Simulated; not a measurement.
# Cd2H2Cl2: results and run times by method

Cd2H2Cl2 has 6 atoms, and is taken here as neutral and with spin multiplicity 1. A run at the CCSD(T)/def2-TZVP level (166 basis functions) took 96 s, on 4 threads of an Arm Neoverse V2, building on an earlier run.

Neighbour distances: Cd–Cl 2.55 Å, Cd–H 1.68 Å. Single points, computed with an electronic-structure code. Settings: no search from other starts. Each one ran with 4 threads of an Arm Neoverse V2.

| Method | Basis | Energy (hartree) | Correlation energy (hartree) | HOMO–LUMO gap (eV) | Wall time | Notes |
| --- | --- | --- | --- | --- | --- | --- |
| PBE-D4 | def2-TZVP (166 functions) | −1256.88804 | – | 5.14 | 1.4 s | core potential; started from an earlier run |
| revPBE-D4 | def2-TZVP (166 functions) | −1257.20101 | – | 5.20 | 1.5 s | core potential; started from an earlier run |
| B97M-V | def2-TZVP (166 functions) | −1257.01757 | – | 5.55 | 6.0 s | core potential; started from an earlier run |
| r²SCAN-D3(BJ) | STO-3G (74 functions) | −11739.15323 | – | – | 1.7 s | also forces |
| HF | def2-TZVP (166 functions) | −1254.02286 | – | 12.56 | 1.2 s | core potential; started from an earlier run |
| CAM-B3LYP-D4 | def2-TZVP (166 functions) | −1257.23074 | – | 9.36 | 2.4 s | core potential; started from an earlier run |
| PBE0-D4 | def2-TZVP (166 functions) | −1256.94573 | – | 7.13 | 2.1 s | core potential; started from an earlier run |
| ωB97M-V | def2-TZVP (166 functions) | −1257.08523 | – | 11.01 | 7.5 s | core potential; started from an earlier run |
| PBE-QIDH | def2-TZVP (166 functions) | −1256.53102 | – | – | 3.8 s | 10 frozen orbitals; core potential; started from an earlier run |
| RPA@PBE | def2-TZVP (166 functions) | −1255.91858 | −1.97266 | – | 3.5 s | 10 frozen orbitals; core potential; started from an earlier run |
| CCSD(T) | def2-TZVP (166 functions) | −1255.44321 | −1.42035 | – | 96 s | 10 frozen orbitals; core potential; started from an earlier run |

No ratio to PBE-D4/def2-TZVP is drawn for the higher levels, because of different settings or a start from an earlier run.

The CCSD(T)/def2-TZVP run was launched with `dft run in.yaml --threads 4 --pin off --events-out ev --progress --plain --max-ram 3916MiB`.

Each time is the wall time of a single run on a host shared with other jobs, which makes it rough. The program was a development build of December 2026, and later builds may differ in speed. Results belong to these settings; their convergence is not shown here.
